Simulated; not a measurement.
# What PBE and CCSDT(Q) cost for CHAl2

CHAl2 has 4 atoms, and is taken here as neutral and with spin multiplicity 4, which need not be its ground state. A run at the CCSDT(Q)/cc-pVDZ level (55 basis functions) took 2.2 min, on 1 thread of an Intel Xeon at 2.5 GHz.

Neighbour distances: Al–Al 2.65 Å, Al–C 1.94 Å, Al–H 1.83 to 1.90 Å. Single points, run with an electronic-structure code. Each run used 1 thread of an Intel Xeon at 2.5 GHz.

| Method | Basis | Energy (hartree) | Correlation energy (hartree) | Wall time | Notes |
| --- | --- | --- | --- | --- | --- |
| LDA | cc-pVDZ (55 functions) | −520.84413 | – | 8.5 s | unrestricted |
| PBE | cc-pVDZ (55 functions) | −523.00447 | – | 15 s | unrestricted |
| r²SCAN | cc-pVDZ (55 functions) | −523.24985 | – | 30 s | unrestricted |
| HF | cc-pVDZ (55 functions) | −522.10954 | – | 14 s | unrestricted |
| B3LYP | cc-pVDZ (55 functions) | −523.36893 | – | 7.0 s | unrestricted |
| PBE0 | cc-pVDZ (55 functions) | −523.05128 | – | 9.0 s | unrestricted |
| ωB97M-V | cc-pVDZ (55 functions) | −523.28197 | – | 23 s | unrestricted |
| B2PLYP | cc-pVDZ (55 functions) | −523.04370 | – | 18 s | 11 frozen orbitals; unrestricted |
| MP2 | STO-3G (24 functions) | −515.79412 | −0.06198 | 1.5 s | 11 frozen orbitals; unrestricted |
| RPA@PBE | cc-pVDZ (55 functions) | −522.45461 | −0.39155 | 27 s | 11 frozen orbitals; unrestricted |
| MRCISD+Q(9,8) | STO-3G (24 functions) | −515.83023 | – | 21 s | frozen core; restricted open-shell |
| CCSD(T) | cc-pVDZ (55 functions) | −522.33255 | −0.22706 | 25 s | 11 frozen orbitals; restricted open-shell |
| CCSDT(Q) | cc-pVDZ (55 functions) | −522.33585 | −0.23037 | 2.2 min | 11 frozen orbitals; restricted open-shell |

No ratio to PBE/cc-pVDZ is drawn for the higher levels, because of different settings or searches for a lower state. ⟨S²⟩ of the unrestricted determinant reaches 4.03, against 3.75 for a pure spin state. CCSDT(Q)/cc-pVDZ lies 3.30 millihartree below CCSD(T)/cc-pVDZ. The T1 diagnostic reaches 0.057, so coupled cluster is less dependable here than usual. A busy host probably lengthened several of these runs.

The CCSDT(Q)/cc-pVDZ run was launched with `dft run in.yaml --threads 1 --pin off --events-out ev --progress --plain --max-ram 2393MiB`.

Times are wall-clock times, each measured once on a host shared with other jobs, which makes it rough. The program was a development build of December 2026, and later builds may differ in speed. Unless noted, its times include a search for a lower state from other starts. Results belong to these settings; their convergence is not shown here.
